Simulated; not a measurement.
# How long does RPA@PBE take for WCo2?

WCo2 has 3 atoms, and is taken here as neutral and with spin multiplicity 3, which need not be its ground state. A run at the RPA@PBE/def2-TZVP level (130 basis functions) took 8.5 s, on 4 threads of an Arm Neoverse V2, building on an earlier run. Every run below took under a minute.

Neighbour distances: W–Co 2.06 Å, Co–Co 2.68 Å. Single points, run with an electronic-structure code. Settings: def2-TZVP (130 functions); unrestricted; no search from other starts; core potential; started from an earlier run. Each run used 4 threads of an Arm Neoverse V2.

| Method | Energy (hartree) | Correlation energy (hartree) | Wall time | Notes |
| --- | --- | --- | --- | --- |
| BLYP-D4 | −2832.72621 | – | 9.5 s |  |
| PBE-D4 | −2832.14217 | – | 9.5 s |  |
| r²SCAN-D4 | −2832.50426 | – | 24 s |  |
| CAM-B3LYP-D4 | −2832.53554 | – | 17 s |  |
| LC-ωPBE | −2832.01729 | – | 14 s |  |
| PBE0-D4 | −2831.97396 | – | 14 s |  |
| B2PLYP | −2831.86822 | – | 16 s | 10 frozen orbitals |
| RPA@PBE | −2830.82221 | −2.65539 | 8.5 s | 10 frozen orbitals |

No ratio to PBE-D4 is drawn for the higher levels, because of a start from an earlier run. ⟨S²⟩ of the unrestricted determinant reaches 5.15, against 2.00 for a pure spin state.

The RPA@PBE run was launched with `dft run in.yaml --threads 4 --pin off --events-out ev --progress --plain --max-ram 3916MiB`.

Times are wall-clock times, each measured once on a host shared with other jobs, which makes it rough. The program was a development build of December 2026, and later builds may differ in speed. Results belong to these settings; their convergence is not shown here.
